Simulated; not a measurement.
# What HF and r²SCAN cost for InBNH4F

InBNH4F has 8 atoms, and is taken here as neutral and with spin multiplicity 1. A run at the r²SCAN-D4/def2-SVP level (88 basis functions) finished in 2.0 s, on 1 thread of an Intel Xeon Platinum 8375C (Ice Lake).

Neighbour distances: In–F 2.07 Å, B–N 1.38 Å, N–H 1.01 Å, B–H 1.17 Å. No bond of normal length joins BNH4 and InF, which come within 2.36 Å. Single points, computed with an electronic-structure code. Each run used 1 thread of an Intel Xeon Platinum 8375C (Ice Lake).
- r²SCAN-D4 (def2-SVP, 88 functions; no search from other starts; core potential): 2.0 s; energy −371.90494 hartree, HOMO–LUMO gap 4.40 eV
- HF (STO-3G, 46 functions): 0.73 s; energy −5861.33660 hartree

No ratio is drawn from the two times, since the runs differ in settings.

The r²SCAN-D4/def2-SVP run was launched with `dft run input.yaml --threads 1 --pin off --max-ram 2610MiB --events-out events.jsonl --progress --plain --runs-dir runs`.

Times are wall-clock times, each measured once on a shared host, where other jobs can slow it. The times of the program are those of a development build of December 2026. Unless noted, its times include a search for a lower state from other starts. Results belong to these settings; their convergence is not shown here.
